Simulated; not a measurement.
# What PBE and RPA@PBE cost for C4H10Cl2O2Zr

C4H10Cl2O2Zr has 19 atoms, and is taken here as neutral and with spin multiplicity 1. A run at the RPA@PBE/def2-SVP level (201 basis functions) needed 12 s, on one NVIDIA H100 GPU and 2 threads of an AMD EPYC 7R13 (Zen 3), building on an earlier run.

Neighbour distances include: Zr–Cl 2.37 Å, Zr–O 1.89 Å, C–O 1.40 Å, C–C 1.51 Å. Single points, computed with an electronic-structure code. Settings: no search from other starts; core potential; started from an earlier run. Each run used one NVIDIA H100 GPU and 2 threads of an AMD EPYC 7R13 (Zen 3).

| Method | Basis | Energy (hartree) | Correlation energy (hartree) | HOMO–LUMO gap (eV) | Dipole (D) | Wall time | Notes |
| --- | --- | --- | --- | --- | --- | --- | --- |
| PBE-D4 | def2-SVP (201 functions) | −1275.40137 | – | 5.33 | – | 12 s |  |
| r²SCAN-D4 | def2-TZVP (360 functions) | −1276.59969 | – | 5.70 | 4.69 | 11 s | also forces |
| PBE0-D4 | def2-SVP (201 functions) | −1275.47853 | – | 7.59 | – | 5.5 s |  |
| PBE-QIDH | def2-TZVP (360 functions) | −1275.83834 | – | – | – | 11 s | 16 frozen orbitals |
| MP2 | def2-SVP (201 functions) | −1273.79130 | −1.45094 | – | – | 7.5 s | 16 frozen orbitals |
| RPA@PBE | def2-SVP (201 functions) | −1274.54104 | −2.30196 | – | – | 12 s | 16 frozen orbitals |

No ratio to PBE-D4/def2-SVP is drawn for the higher levels, because of different settings or a start from an earlier run.

The RPA@PBE/def2-SVP run was launched with `dft run in.yaml --threads 2 --pin off --events-out ev --progress --plain --max-ram 32768MiB --backend cuda --devices 0, --max-vram 18GiB`.

Each time is the wall time of a single run on a host shared with other jobs, which makes it rough. Other jobs may have used the GPU too. The program was a development build of December 2026, and later builds may differ in speed. Results belong to these settings; their convergence is not shown here.
